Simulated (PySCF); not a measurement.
# C6H9BrF2 at 2 levels of theory: results, times and hardware

C6H9BrF2 (SMILES CCCC=CC(F)(F)Br) has 18 atoms, and is taken here as neutral and with spin multiplicity 1. A run at the B3LYP/def2-SVP level (189 basis functions) took 12 s in PySCF, on 1 thread of an Intel Xeon 6975P-C (Granite Rapids). Every run below took under a minute.

Neighbour distances: C–Br 2.01 Å, C–F 1.34 Å, C–C 1.33 to 1.54 Å, C–H 1.08 to 1.09 Å. NMR calculation, run with PySCF 2.14.0 (with in-house routines). Settings: 6-31G* (162 functions); density fitting. B97-2 took 19 s on 1 thread of an Intel Xeon 6975P-C (Granite Rapids). Result: mean C shielding 117.1 ppm, mean H shielding 29.85 ppm, HOMO–LUMO gap 6.12 eV.

The geometry is the same as above. Single point, run with PySCF 2.14.0 (with in-house routines). Settings: def2-SVP (189 functions); density fitting. B3LYP took 12 s on 1 thread of an Intel Xeon 6975P-C (Granite Rapids). Result: energy −3007.26823 hartree, HOMO–LUMO gap 6.00 eV, dipole 2.67 D.

Each time is the wall time of a single run on a shared host, where other jobs can slow it. Results belong to these settings; their convergence is not shown here.
